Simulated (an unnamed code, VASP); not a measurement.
# The cost of calculations on CdGeS3

The system is a crystal of composition CdGeS3. A relaxation of cell and atoms at the r²SCAN+rVV10 level (5 atoms, 6×6×6 k mesh) needed 7.7 min in VASP, with 1 MPI rank on an Intel Xeon.

Starting cell: 5 atoms, space group Pm-3m, edges of 4.661 Å, angles of 90°, 20.25 Å³ per atom. Relaxation of cell and atoms, run with VASP 6.6.1. Settings: plane waves to 550 eV with PAW (Cd, Ge_d, S); a 6×6×6 k mesh; no spin polarisation. r²SCAN+rVV10 took 7.7 min with 1 MPI rank on an Intel Xeon. Result: relaxed volume 20.40 Å³/atom, no gap.

The time of r²SCAN+rVV10 includes a first relaxation with PBE, which took 61 s.

Starting cell: 20 atoms, space group P1, edges of 6.635, 6.666 and 9.332 Å, angles of 90.5°, 89° and 91°, 20.63 Å³ per atom. Relaxation of cell and atoms, computed with the unnamed code. Settings: plane waves to 420 eV with PAW; a 4×4×2 k mesh; no spin polarisation; PBEsol. Result: relaxed volume 24.95 Å³/atom, gap 1.65 eV.

Each step of the r²SCAN+rVV10 run was launched with `mpirun -np 1 vasp_std > vasp.out`.

Each time is the wall time of a single run on a shared host, where other jobs can slow it. The unnamed code was a development build of December 2026. Gaps are read on the k mesh, which can miss the band edges. Results belong to these settings; their convergence is not shown here.
